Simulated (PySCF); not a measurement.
Timings for C4H4F2O: BLYP and PBE0

C4H4F2O (SMILES O=CC=CC(F)F) has 11 atoms, and is taken here as neutral and with spin multiplicity 1. An NMR calculation at the PBE0/pcSseg-1 level (139 basis functions) finished in 11 s in PySCF, on 1 thread of an Arm Neoverse V1.

Neighbour distances: C–F 1.35 to 1.36 Å, C–O 1.20 Å, C–C 1.33 to 1.50 Å, C–H 1.08 to 1.11 Å. NMR calculation, run with PySCF 2.14.0 (with in-house routines). Settings: pcSseg-1 (139 functions); density fitting; continuum solvent, methanol. PBE0 took 11 s on 1 thread of an Arm Neoverse V1. Result: mean C shielding 31.6 ppm, mean H shielding 23.98 ppm, HOMO–LUMO gap 5.74 eV.

Another geometry was used too. Neighbour distances: C–F 1.35 Å, C–O 1.20 Å, C–C 1.33 to 1.50 Å, C–H 1.08 to 1.11 Å. Single point, run with PySCF 2.14.0 (with in-house routines). Settings: 6-31+G* (134 functions); density fitting; continuum solvent, cyclohexane. BLYP took 5.8 s on 1 thread of an Arm Neoverse V1. Result: energy −429.63016 hartree, HOMO–LUMO gap 2.96 eV, dipole 3.59 D.

Times are wall-clock times, each measured once on a shared host, where other jobs can slow it. Results belong to these settings; their convergence is not shown here.
